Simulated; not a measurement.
# The cost of calculations on CH6Ge

CH6Ge has 8 atoms, and is taken here as neutral and with spin multiplicity 1. A geometry optimisation at the BHLYP/def2-SVP level (76 basis functions) finished in 15 s, on 1 thread of an Arm Neoverse V2. Every run below took under a minute.

Neighbour distances at the start: Ge–C 1.99 Å, Ge–H 1.59 Å, C–H 1.09 to 1.10 Å, H–H 0.72 Å. No bond of normal length joins CH4Ge and H2, which come within 2.66 Å. Geometry optimisation, computed with an electronic-structure code. Settings: def2-SVP (76 functions). BHLYP took 15 s on 1 thread of an Arm Neoverse V2. Result: energy −2118.29658 hartree, dipole 0.98 D.

Neighbour distances at the start: Ge–C 2.02 Å, Ge–H 1.62 Å, C–H 1.11 to 1.12 Å, H–H 0.72 Å. No bond of normal length joins CH4Ge and H2, which come within 2.67 Å. Geometry optimisation, computed with an electronic-structure code. Settings: def2-SVP (76 functions). PBE-D4 took 12 s on 1 thread of an Arm Neoverse V1. Result: energy −2117.97156 hartree, dipole 1.05 D.

The BHLYP run was launched with `dft run input.yaml --threads 1 --pin off --max-ram 2048MiB --backend cpu --events-out ev --progress --plain --runs-dir out`.

Each time is the wall time of a single run on a shared host, where other jobs can slow it. The times of the program are those of a development build of December 2026. Unless noted, its times include a search for a lower state from other starts. Results belong to these settings; their convergence is not shown here.
